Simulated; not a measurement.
CH3AlFNO: results and run times by method

CH3AlFNO has 8 atoms, and is taken here as neutral and with spin multiplicity 3, which need not be its ground state. A run at the ωB97M-V/def2-SVP level (89 basis functions) needed 22 s, on 2 threads of an Arm Neoverse V1. Every run below took under a minute.

Neighbour distances include: Al–O 2.05 Å, Al–N 2.09 Å, Al–C 2.38 Å, C–F 1.33 Å. The geometry need not be a minimum. Single point, computed with an electronic-structure code. Settings: def2-SVP (89 functions); unrestricted. ωB97M-V took 22 s on 2 threads of an Arm Neoverse V1. Result: energy −511.51393 hartree.

Another geometry was used too. Neighbour distances include: Al–O 1.74 Å, Al–N 1.80 Å, Al–C 2.05 Å, C–F 1.30 Å. The geometry need not be a minimum. Single point, computed with an electronic-structure code. Settings: aug-cc-pVDZ (146 functions); restricted open-shell. BHLYP took 36 s on 2 threads of an Arm Neoverse V1. Result: energy −511.86848 hartree.

The ωB97M-V/def2-SVP run was launched with:
    dft run in.yaml --threads 2 --pin off --events-out ev --progress --plain --max-ram 4352MiB

Each time is the wall time of a single run on a host shared with other jobs, which makes it rough. The program was a development build of December 2026, and later builds may differ in speed. Unless noted, its times include a search for a lower state from other starts. The results hold for the settings shown, and need not be converged.
